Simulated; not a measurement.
# What r²SCAN and CCSD(T) cost for C3H9GeNSi

C3H9GeNSi (SMILES C[SiH]([GeH3])CC#N) has 15 atoms, and is taken here as neutral and with spin multiplicity 1. A run at the CCSD(T)/def2-SVP level (151 basis functions) finished in 90 s, on 2 threads of an Intel Xeon at 2.5 GHz (Skylake/Cascade Lake). Every run below took under five minutes.

Neighbour distances include: Ge–Si 2.39 Å, Si–C 1.88 to 1.93 Å, C–N 1.16 Å, C–C 1.45 Å. Single points, computed with an electronic-structure code. Each run used 2 threads of an Intel Xeon at 2.5 GHz (Skylake/Cascade Lake).

| Method | Basis | Energy (hartree) | Correlation energy (hartree) | Wall time | Notes |
| --- | --- | --- | --- | --- | --- |
| MP2 | def2-TZVPP (340 functions) | −2538.75302 | −1.07482 | 35 s | 18 frozen orbitals |
| CCSD(T) | def2-SVP (151 functions) | −2538.10441 | −0.98889 | 90 s | 18 frozen orbitals |

No ratio is drawn from the two times, since the runs differ in settings.

Another geometry was used too. Neighbour distances include: Ge–Si 2.35 Å, Si–C 1.90 to 1.93 Å, C–N 1.14 Å, C–C 1.43 Å. Single point, run with an electronic-structure code. Settings: def2-SVP (151 functions); no search from other starts. r²SCAN-D4 took 6.0 s on 2 threads of an Intel Xeon at 2.5 GHz (Skylake/Cascade Lake). Result: energy −2540.35900 hartree, HOMO–LUMO gap 6.97 eV.

The CCSD(T)/def2-SVP run was launched with `dft run input.yaml --threads 2 --pin off --max-ram 5220MiB --events-out events.jsonl --progress --plain --runs-dir runs`.

Times are wall-clock times, each measured once on a shared host, where other jobs can slow it. The times of the program are those of a development build of December 2026. Unless noted, its times include a search for a lower state from other starts. The results hold for the settings shown, and need not be converged.
